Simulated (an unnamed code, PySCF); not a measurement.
# How long does CCSD(T) take for CH11NSi3?

CH11NSi3 (SMILES C[SiH](N)[SiH2][SiH3]) has 16 atoms, and is taken here as neutral and with spin multiplicity 1. A run at the CCSD(T)/def2-SVP level (137 basis functions) took 26 s in the unnamed code, on 2 threads of an Arm Neoverse V2.

Neighbour distances include: Si–Si 2.35 Å, Si–N 1.74 Å, Si–C 1.88 Å, Si–H 1.50 to 1.51 Å. Single points, run with the unnamed code. Each one ran with 2 threads of an Arm Neoverse V2.

| Method | Basis | Energy (hartree) | Correlation energy (hartree) | Wall time | Notes |
| --- | --- | --- | --- | --- | --- |
| MP2 | def2-TZVPP (342 functions) | −966.40138 | −0.77658 | 15 s | 17 frozen orbitals |
| CCSD(T) | def2-SVP (137 functions) | −965.92863 | −0.72691 | 26 s | 17 frozen orbitals |

No cost ratio is given, since the runs differ in settings.

Another geometry was used too. Neighbour distances include: Si–Si 2.31 to 2.32 Å, Si–N 1.73 Å, Si–C 1.90 Å, Si–H 1.47 to 1.48 Å. NMR calculation with field gradients, run with PySCF 2.14.0 (with in-house routines). Settings: pcSseg-1 (161 functions); density fitting; PBE0. Result: mean C shielding 187.5 ppm, mean H shielding 29.59 ppm, HOMO–LUMO gap 6.91 eV.

Another geometry was used too. Neighbour distances include: Si–Si 2.31 to 2.32 Å, Si–N 1.73 Å, Si–C 1.90 Å, Si–H 1.46 to 1.48 Å. Single point, computed with the unnamed code. Settings: def2-SVP (137 functions); no search from other starts. r²SCAN-D4 took 3.6 s on 2 threads of an Arm Neoverse V2. Result: energy −967.49196 hartree, HOMO–LUMO gap 5.25 eV.

The CCSD(T)/def2-SVP run was launched with `dft run input.yaml --threads 2 --pin off --max-ram 5220MiB --events-out events.jsonl --progress --plain --runs-dir runs`.

Times are wall-clock times, each measured once on a shared host, where other jobs can slow it. The times of the unnamed code are those of a development build of December 2026. Unless noted, its times include a search for a lower state from other starts. The results hold for the settings shown, and need not be converged.
